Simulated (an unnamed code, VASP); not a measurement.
Timings for Ga6Al10P16: HSE06 and more

The system is an interface cell of composition Ga6Al10P16. A run at the HSE06 level (32 atoms, 4×3×1 k mesh) took 30 s in the unnamed code, on one NVIDIA H100 GPU and 4 threads of an AMD EPYC 7R13 (Zen 3).

Cell: 32 atoms, edges of 3.846, 5.438 and 30.953 Å, angles of 90°. Single points with forces, populations and analysis of states, run with the unnamed code. Settings: a 4×3×1 k mesh; no spin polarisation. Each one ran with one NVIDIA H100 GPU and 4 threads of an AMD EPYC 7R13 (Zen 3).

Method  Basis        Gap (eV)  Largest force (eV/Å)  Wall time  Notes
r²SCAN  PAW, 500 eV  1.53      0.041                 4.9 s      also fields on a grid
HSE06   PAW, 420 eV  1.91      0.082                 30 s

No ratio is drawn from the two times, since the runs differ in settings.

The cell is the same as above. Single points with forces and stress, run with VASP 6.6.1. Settings: no spin polarisation. Each run used 1 MPI rank on an AMD EPYC (Zen 5).

Method  Basis                      k mesh  Gap (eV)  Largest force (eV/Å)  Notes
PBEsol  PAW (Al, Ga_d, P), 400 eV  6×4×1   1.11      0.010
r²SCAN  PAW (Al, Ga_d, P), 440 eV  4×3×1   1.53      0.066                 also fields on a grid

The HSE06 run was launched with:
    dft run in.yaml --threads 4 --pin off --max-ram 58900MiB --runs-dir r --events-out ev --progress --plain --backend cuda --devices 0, --max-vram 37GiB

Times are wall-clock times, each measured once on a shared host, where other jobs can slow it. Other jobs may have used the GPU too. The unnamed code was a development build of December 2026, and later builds may differ in speed. Gaps lie between the cell's highest filled and lowest empty level on the k mesh. The results hold for the settings shown, and need not be converged.
